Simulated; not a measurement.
# What PBE and PBE0 cost for Sn2H4S2

Sn2H4S2 has 8 atoms, and is taken here as neutral and with spin multiplicity 3, which need not be its ground state. A run at the PBE0-D4/def2-TZVP level (198 basis functions) finished in 45 s, on 4 threads of an Arm Neoverse V1. Every run below took under a minute.

Neighbour distances: Sn–Sn 3.29 Å, Sn–S 2.46 Å, Sn–H 1.73 Å. Single points, run with an electronic-structure code. Settings: def2-TZVP (198 functions); unrestricted; no search from other starts; core potential. Each run used 4 threads of an Arm Neoverse V1.

| Method | Energy (hartree) | Wall time | Notes |
| --- | --- | --- | --- |
| PBE-D4 | −1227.01867 | 8.0 s | started from an earlier run |
| r²SCAN-D4 | −1227.46166 | 19 s | started from an earlier run |
| PBE0-D4 | −1227.08342 | 45 s |  |

No ratio to PBE-D4 is drawn for r²SCAN-D4 or PBE0-D4, because of different settings or a start from an earlier run.

The PBE0-D4 run was launched with `dft run in.yaml --threads 4 --pin off --events-out ev --progress --plain --max-ram 3916MiB`.

Times are wall-clock times, each measured once on a shared host, where other jobs can slow it. The times of the program are those of a development build of December 2026. The results hold for the settings shown, and need not be converged.
